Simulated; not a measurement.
# CH4BInSi: results and run times by method

CH4BInSi has 8 atoms, and is taken here as neutral and with spin multiplicity 1. A run at the r²SCAN-D4/def2-SVP level (92 basis functions) needed 6.3 s, on 1 thread of an AMD EPYC (Zen 3). Every run below took under ten seconds.

Neighbour distances include: In–B 2.39 Å, Si–C 1.86 Å, B–C 1.40 Å, Si–H 1.47 to 1.51 Å. Single points, computed with an electronic-structure code. Hardware for each run: 1 thread of an AMD EPYC (Zen 3).

| Method | Basis | Energy (hartree) | Wall time | Notes |
| --- | --- | --- | --- | --- |
| r²SCAN-D4 | def2-SVP (92 functions) | −544.77441 | 6.3 s | no search from other starts; core potential |
| HF | STO-3G (50 functions) | −6032.43582 | 2.6 s |  |

No ratio is drawn from the two times, since the runs differ in settings.

The r²SCAN-D4/def2-SVP run was launched with `dft run input.yaml --threads 1 --pin off --max-ram 2610MiB --events-out events.jsonl --progress --plain --runs-dir runs`.

Each time is the wall time of a single run on a host shared with other jobs, which makes it rough. The times of the program are those of a development build of December 2026. Unless noted, its times include a search for a lower state from other starts. The results hold for the settings shown, and need not be converged.
